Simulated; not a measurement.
# The cost of calculations on CH8AlNO

CH8AlNO has 12 atoms, and is taken here as neutral and with spin multiplicity 1. A geometry optimisation at the B3LYP-D4/STO-3G level (32 basis functions) needed 31 s, on 1 thread of an Arm Neoverse V1.

Neighbour distances at the start include: Al–N 1.85 Å, C–O 1.47 Å, Al–H 1.50 Å, O–H 1.01 Å. No bond of normal length joins AlNH4 and CH4O, which come within 2.31 Å. Geometry optimisation, computed with an electronic-structure code. Settings: STO-3G (32 functions). B3LYP-D4 took 31 s on 1 thread of an Arm Neoverse V1. Result: energy −410.22290 hartree, dipole 2.52 D.

Neighbour distances at the start include: Al–N 1.88 Å, C–O 1.43 Å, Al–H 1.59 Å, O–H 0.98 Å. No bond of normal length joins AlNH4 and CH4O, which come within 2.32 Å. Geometry optimisation, computed with an electronic-structure code. Settings: def2-SVP (100 functions). BLYP took 17 s on 2 threads of an Intel Xeon Platinum 8488C (Sapphire Rapids). Result: energy −415.07553 hartree, dipole 3.13 D.

The B3LYP-D4/STO-3G run was launched with `dft run input.yaml --threads 1 --pin off --max-ram 2048MiB --backend cpu --events-out ev --progress --plain --runs-dir out`.

Each time is the wall time of a single run on a shared host, where other jobs can slow it. The program was a development build of December 2026, and later builds may differ in speed. Unless noted, its times include a search for a lower state from other starts. The results hold for the settings shown, and need not be converged.
